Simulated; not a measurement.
# The cost of calculations on MnSi17N24

The system is a supercell of composition MnSi17N24 with a charge of −1 per cell. A run at the HSE06 level (42 atoms, 1×1×1 shifted k mesh) finished in 52 s, on 7 threads of an Arm Neoverse V2.

Cell: 42 atoms, edges of 7.625, 7.625 and 8.731 Å, angles of 90°, 90° and 120°, 10.47 Å³ per atom. Single points with forces, populations and analysis of states, run with an electronic-structure code. Settings: a 1×1×1 shifted k mesh; no spin polarisation; symmetry off. Hardware for each run: 7 threads of an Arm Neoverse V2.

| Method | Basis | Gap (eV) | Largest force (eV/Å) | Wall time |
| --- | --- | --- | --- | --- |
| r²SCAN | PAW, 500 eV | 1.23 | 0.670 | 11 s |
| HSE06 | PAW, 420 eV | 3.30 | 0.722 | 52 s |

No ratio is drawn from the two times, since the runs differ in settings. The forces show that the atoms are well away from equilibrium.

The HSE06 run was launched with `dft run in.yaml --threads 7 --pin off --max-ram 13300MiB --runs-dir r --events-out ev --progress --plain`.

Times are wall-clock times, each measured once on a shared host, where other jobs can slow it. The program was a development build of December 2026, and later builds may differ in speed. Gaps lie between the cell's highest filled and lowest empty level on the k mesh. The 1×1×1 mesh is coarse, and a denser one would cost more. Results belong to these settings; their convergence is not shown here.
